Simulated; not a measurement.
# C20H12F6S3 at 3 levels of theory: results, times and hardware

C20H12F6S3 has 41 atoms, and is taken here with a charge of −1 and with spin multiplicity 2. A run at the PBE0-D4/def2-TZVP level (989 basis functions) needed 18 s, on one NVIDIA H100 GPU and 2 threads of an AMD EPYC 7R13 (Zen 3). Every run below took under a minute.

Neighbour distances: C–S 1.78 to 1.84 Å, C–F 1.34 to 1.36 Å, C–C 1.40 to 1.51 Å, C–H 1.10 Å. Single points, computed with an electronic-structure code. Settings: def2-TZVP (989 functions); unrestricted; no search from other starts; density fitting. Hardware for each run: one NVIDIA H100 GPU and 2 threads of an AMD EPYC 7R13 (Zen 3).
- PBE-D4 (started from an earlier run): 11 s; energy −2561.65759 hartree
- BHLYP-D4 (started from an earlier run): 13 s; energy −2562.95628 hartree
- PBE0-D4: 18 s; energy −2561.77636 hartree

No ratio to PBE-D4 is drawn for BHLYP-D4 or PBE0-D4, because of different settings or a start from an earlier run. The highest filled level lies above zero in at least one run, where the extra charge is then held only by the finite basis.

The PBE0-D4 run was launched with `dft run in.yaml --threads 2 --pin off --events-out ev --progress --plain --max-ram 22528MiB --backend cuda --devices 0, --max-vram 18GiB`.

Times are wall-clock times, each measured once on a host shared with other jobs, which makes it rough. Other jobs may have used the GPU too. The program was a development build of December 2026, and later builds may differ in speed. Results belong to these settings; their convergence is not shown here.
